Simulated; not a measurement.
# Timings for Ga6Al: PBE, B2PLYP and more

Ga6Al has 7 atoms, and is taken here with a charge of −1 and with spin multiplicity 1. A run at the B2PLYP/def2-TZVP level (325 basis functions) needed 61 s, on 4 threads of an Intel Xeon Platinum 8259CL (Cascade Lake), building on an earlier run. Every run below took under five minutes.

Neighbour distances: Ga–Ga 2.52 to 2.84 Å, Ga–Al 2.53 to 2.82 Å. Single points, computed with an electronic-structure code. Settings: def2-TZVP (325 functions); no search from other starts. Hardware for each run: 4 threads of an Intel Xeon Platinum 8259CL (Cascade Lake).

| Method | Energy (hartree) | HOMO–LUMO gap (eV) | Wall time | Notes |
| --- | --- | --- | --- | --- |
| PBE-D4 | −11789.92875 | 0.27 | 14 s | started from an earlier run |
| PBE0-D4 | −11790.14470 | 1.38 | 45 s |  |
| B2PLYP | −11789.45474 | – | 61 s | 59 frozen orbitals; started from an earlier run |

No ratio to PBE-D4 is drawn for PBE0-D4 or B2PLYP, because of different settings or a start from an earlier run. The highest filled level lies above zero in at least one run, where the extra charge is then held only by the finite basis.

The B2PLYP run was launched with `dft run in.yaml --threads 4 --pin off --events-out ev --progress --plain --max-ram 6963MiB`.

Times are wall-clock times, each measured once on a host shared with other jobs, which makes it rough. The program was a development build of December 2026, and later builds may differ in speed. The results hold for the settings shown, and need not be converged.
